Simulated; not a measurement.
# C6H8ClN: results and run times by method

C6H8ClN (SMILES N#CC1CCC(Cl)C1) has 16 atoms, and is taken here as neutral and with spin multiplicity 1. A run at the CCSD(T)/def2-SVP level (156 basis functions) finished in 63 s, on 2 threads of an Intel Xeon Platinum 8488C (Sapphire Rapids). Every run below took under five minutes.

Neighbour distances: C–Cl 1.83 Å, C–N 1.16 Å, C–C 1.46 to 1.57 Å, C–H 1.10 Å. Single points, computed with an electronic-structure code. Each run used 2 threads of an Intel Xeon Platinum 8488C (Sapphire Rapids).
- MP2 (def2-TZVPP, 371 functions; 12 frozen orbitals): 24 s; energy −747.30014 hartree, correlation energy −1.36961 hartree
- CCSD(T) (def2-SVP, 156 functions; 12 frozen orbitals): 63 s; energy −746.66875 hartree, correlation energy −1.21404 hartree

No cost ratio is given, since the runs differ in settings.

Another geometry was used too. Neighbour distances: C–Cl 1.79 Å, C–N 1.14 Å, C–C 1.44 to 1.55 Å, C–H 1.09 Å. Single point, run with an electronic-structure code. Settings: def2-SVP (156 functions); no search from other starts. r²SCAN-D4 took 2.7 s on 2 threads of an Intel Xeon Platinum 8488C (Sapphire Rapids). Result: energy −747.83907 hartree.

The CCSD(T)/def2-SVP run was launched with `dft run input.yaml --threads 2 --pin off --max-ram 5220MiB --events-out events.jsonl --progress --plain --runs-dir runs`.

Times are wall-clock times, each measured once on a shared host, where other jobs can slow it. The program was a development build of December 2026, and later builds may differ in speed. Unless noted, its times include a search for a lower state from other starts. Results belong to these settings; their convergence is not shown here.
